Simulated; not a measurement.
# C7H16S: results and run times by method

C7H16S has 24 atoms, and is taken here with a charge of +1 and with spin multiplicity 2. A run at the ωB97/pcseg-2 level (468 basis functions) finished in 11 s, on one NVIDIA H100 GPU and 4 threads of an AMD EPYC 7R13 (Zen 3). Every run below took under a minute.

Neighbour distances: C–S 1.81 Å, C–C 1.52 Å, S–H 1.34 Å, C–H 1.09 to 1.10 Å. Single points, run with an electronic-structure code.

| Method | Basis | Energy (hartree) | Wall time | Hardware | Notes |
| --- | --- | --- | --- | --- | --- |
| LDA | 6-31++G** (244 functions) | −670.25019 | 12 s | 4 threads, AMD EPYC 7R13 (Zen 3) | unrestricted; also forces |
| revPBE-D4 | aug-cc-pVDZ (332 functions) | −675.24717 | 20 s | 1 × NVIDIA H100 + 4 threads, AMD EPYC 7R13 (Zen 3) | restricted open-shell; scalar-relativistic; also forces |
| ωB97 | pcseg-2 (468 functions) | −674.31169 | 11 s | 1 × NVIDIA H100 + 4 threads, AMD EPYC 7R13 (Zen 3) | unrestricted |

No ratio to LDA/6-31++G** is drawn for ωB97/pcseg-2, since the runs differ in hardware and settings.

Another geometry was used too. Neighbour distances: C–S 1.92 Å, C–C 1.45 to 1.81 Å, S–H 1.47 Å, C–H 0.73 to 1.33 Å. No bond of normal length joins C3H7, C4H8S and H, which come within 1.36 Å. The geometry need not be a minimum. Single point with forces, computed with an electronic-structure code. Settings: x2c-TZVPPall (483 functions); restricted open-shell. r²SCAN+rVV10 took 19 s on one NVIDIA H100 GPU and 4 threads of an AMD EPYC 7R13 (Zen 3). Result: energy −674.62052 hartree.

The ωB97/pcseg-2 run was launched with `dft run in.yaml --threads 4 --pin off --events-out ev --progress --plain --max-ram 66560MiB --backend cuda --devices 0, --max-vram 37GiB`.

Each time is the wall time of a single run on a host shared with other jobs, which makes it rough. Other jobs may have used the GPU too. The times of the program are those of a development build of December 2026. Unless noted, its times include a search for a lower state from other starts. The results hold for the settings shown, and need not be converged.
